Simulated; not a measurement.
# The cost of calculations on InGa3N4

The system is a crystal of composition InGa3N4. A run at the HSE06 level (8 atoms, 4×4×4 k mesh) took 1.8 min, on 4 threads of an Arm Neoverse V1. Every run below took under five minutes.

Cell: 8 atoms, space group I-42m, edges of 5.646 Å, angles of 131.6°, 131.6° and 70.9°, 12.32 Å³ per atom. Single points with forces, stress and bands on a path, computed with an electronic-structure code. Settings: no spin polarisation. Each one ran with 4 threads of an Arm Neoverse V1.

| Method | Basis | k mesh | Gap (eV) | Pressure (GPa) | Largest force (eV/Å) | Wall time | Notes |
| --- | --- | --- | --- | --- | --- | --- | --- |
| PBE | PAW, 420 eV | 8×8×8 | 1.01 | 5.5 | 0.021 | 15 s |  |
| r²SCAN | PAW, 500 eV | 8×8×8 | 1.37 | 0.0 | 0.001 | 24 s | also fields on a grid |
| HSE06 | PAW, 420 eV | 4×4×4 | 2.15 | −0.5 | 0.116 | 1.8 min | also fields on a grid |
| PBE0 | PAW, 420 eV | 4×4×4 | 2.82 | −0.7 | 0.118 | 1.8 min | also fields on a grid |

No ratio to PBE is drawn for r²SCAN, HSE06 or PBE0, since the runs differ in settings.

Starting cell: 8 atoms, space group I-42m, edges of 5.709 Å, angles of 131.6°, 131.6° and 70.8°, 12.73 Å³ per atom. Relaxation of cell and atoms, run with an electronic-structure code. Settings: plane waves to 500 eV with PAW; an 8×8×8 k mesh; no spin polarisation. r²SCAN took 63 s on 4 threads of an Arm Neoverse V1. Result: relaxed volume 12.32 Å³/atom, gap 1.37 eV.

The HSE06 run was launched with `dft run input.yaml --threads 4 --pin off --max-ram 6451MiB --backend cpu --events-out ev --progress --plain --runs-dir out`.

Times are wall-clock times, each measured once on a shared host, where other jobs can slow it. The program was a development build of December 2026, and later builds may differ in speed. Gaps are read on the k mesh, which can miss the band edges. Results belong to these settings; their convergence is not shown here.
